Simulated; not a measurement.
# Cu2Al at 6 levels of theory: results, times and hardware

Cu2Al has 3 atoms, and is taken here with a charge of +1 and with spin multiplicity 1. A run at the CCSD(T)/def2-TZVPP level (170 basis functions) needed 15 s, on 2 threads of an Arm Neoverse V2, building on an earlier run.

Neighbour distances: Cu–Cu 2.27 Å, Cu–Al 2.75 to 2.78 Å. Single points, run with an electronic-structure code. Settings: no search from other starts; started from an earlier run. Each one ran with 2 threads of an Arm Neoverse V2.
- PBE-D4 (def2-TZVP, 127 functions; also forces): 1.9 s; energy −3522.63350 hartree, HOMO–LUMO gap 1.37 eV
- r²SCAN-D4 (def2-TZVP, 127 functions): 3.5 s; energy −3523.17839 hartree, HOMO–LUMO gap 1.54 eV
- HF (def2-TZVP, 127 functions): 1.2 s; energy −3519.56295 hartree, HOMO–LUMO gap 6.63 eV
- PBE0-D4 (def2-TZVP, 127 functions): 3.4 s; energy −3522.63688 hartree, HOMO–LUMO gap 2.81 eV
- r²SCAN0-D4 (def2-TZVP, 127 functions): 5.5 s; energy −3523.06338 hartree, HOMO–LUMO gap 2.91 eV
- CCSD(T) (def2-TZVPP, 170 functions; 23 frozen orbitals): 15 s; energy −3520.54313 hartree, correlation energy −0.97934 hartree

No ratio to PBE-D4/def2-TZVP is drawn for the higher levels, since the runs differ in settings.

The CCSD(T)/def2-TZVPP run was launched with `dft run in.yaml --threads 2 --pin off --events-out ev --progress --plain --max-ram 4352MiB`.

Times are wall-clock times, each measured once on a host shared with other jobs, which makes it rough. The program was a development build of December 2026, and later builds may differ in speed. Results belong to these settings; their convergence is not shown here.
